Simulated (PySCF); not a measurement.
CH10Ge3O at 2 levels of theory: results, times and hardware

CH10Ge3O (SMILES C[O][GeH]([GeH3])[GeH3]) has 15 atoms, and is taken here as neutral and with spin multiplicity 1. An NMR calculation at the PBE0/pcSseg-1 level (207 basis functions) took 1.7 min in PySCF, on 1 thread of an Intel Xeon at 2.5 GHz. Every run below took under five minutes.

Neighbour distances include: Ge–Ge 2.42 to 2.44 Å, Ge–O 1.80 Å, C–O 1.40 Å, Ge–H 1.54 to 1.55 Å. NMR calculations, run with PySCF 2.14.0 (with in-house routines). Settings: pcSseg-1 (207 functions); density fitting. Hardware for each run: 1 thread of an Intel Xeon at 2.5 GHz.

Method  Mean C shielding (ppm)  Mean H shielding (ppm)  HOMO–LUMO gap (eV)  Wall time  Notes
KT3     124.0                   27.58                   4.92                2.5 min
PBE0    126.3                   27.40                   6.97                1.7 min    continuum solvent, dichloromethane

No ratio is drawn from the two times, since the runs differ in settings.

Each time is the wall time of a single run on a host shared with other jobs, which makes it rough. The results hold for the settings shown, and need not be converged.
